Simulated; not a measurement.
CH5NTe at 2 levels of theory: results, times and hardware

CH5NTe (SMILES C[Te]N) has 8 atoms, and is taken here as neutral and with spin multiplicity 3, which need not be its ground state. A run at the PBE0/def2-TZVPD level (178 basis functions) finished in 14 s, on 1 thread of an Arm Neoverse V1. Every run below took under a minute.

Neighbour distances: N–Te 2.10 Å, C–Te 2.22 Å, N–H 1.03 Å, C–H 1.10 to 1.11 Å. Single point, computed with an electronic-structure code. Settings: def2-TZVPD (178 functions); unrestricted; core potential. PBE0 took 14 s on 1 thread of an Arm Neoverse V1. Result: energy −363.70566 hartree.

Another geometry was used too. Neighbour distances: N–Te 2.05 Å, C–Te 2.17 Å, N–H 1.01 Å, C–H 1.08 Å. Single point, run with an electronic-structure code. Settings: def2-SVP (79 functions); unrestricted; no search from other starts; core potential. r²SCAN-D4 took 4.5 s on 1 thread of an Arm Neoverse V1. Result: energy −363.71616 hartree.

The PBE0/def2-TZVPD run was launched with:
    dft run input.yaml --threads 1 --pin off --max-ram 2610MiB --events-out events.jsonl --progress --plain --runs-dir runs

Each time is the wall time of a single run on a shared host, where other jobs can slow it. The program was a development build of December 2026, and later builds may differ in speed. Unless noted, its times include a search for a lower state from other starts. Results belong to these settings; their convergence is not shown here.
